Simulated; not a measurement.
# Timings for Ge2F4: PBE, CCSD(T) and more

Ge2F4 has 6 atoms, and is taken here as neutral and with spin multiplicity 1. A run at the CCSD(T)/def2-SVP level (120 basis functions) took 14 s, on 4 threads of an Arm Neoverse V2, building on an earlier run.

Neighbour distances: Ge–F 1.77 to 2.01 Å. Single points, computed with an electronic-structure code. Settings: no search from other starts. Hardware for each run: 4 threads of an Arm Neoverse V2.

| Method | Basis | Energy (hartree) | Correlation energy (hartree) | HOMO–LUMO gap (eV) | Wall time | Notes |
| --- | --- | --- | --- | --- | --- | --- |
| LDA | def2-TZVP (220 functions) | −4544.93509 | – | 4.44 | 1.1 s | started from an earlier run |
| PBE-D4 | def2-TZVP (220 functions) | −4552.77127 | – | 4.49 | 2.0 s | started from an earlier run |
| r²SCAN-D4 | def2-TZVP (220 functions) | −4553.57845 | – | 4.96 | 3.7 s | started from an earlier run |
| HF | 6-31G (90 functions) | −4547.94101 | – | 12.55 | 0.55 s |  |
| B3LYP-D4 | 6-31G (90 functions) | −4552.91303 | – | 6.06 | 1.2 s |  |
| HSE06-D4 | def2-TZVP (220 functions) | −4552.83862 | – | 5.75 | 3.4 s | started from an earlier run |
| PBE0-D4 | def2-TZVP (220 functions) | −4552.85340 | – | 6.53 | 3.5 s | started from an earlier run |
| MP2 | def2-TZVP (220 functions) | −4550.32047 | −1.46895 | – | 3.5 s | 22 frozen orbitals; started from an earlier run |
| RPA@PBE | def2-TZVP (220 functions) | −4550.91018 | −2.17944 | – | 4.4 s | 22 frozen orbitals; started from an earlier run |
| CCSD(T) | def2-SVP (120 functions) | −4549.00384 | −1.19243 | – | 14 s | 22 frozen orbitals; started from an earlier run |

No ratio to PBE-D4/def2-TZVP is drawn for the higher levels, because of different settings or a start from an earlier run.

The CCSD(T)/def2-SVP run was launched with `dft run in.yaml --threads 4 --pin off --events-out ev --progress --plain --max-ram 4787MiB`.

Times are wall-clock times, each measured once on a shared host, where other jobs can slow it. The times of the program are those of a development build of December 2026. Results belong to these settings; their convergence is not shown here.
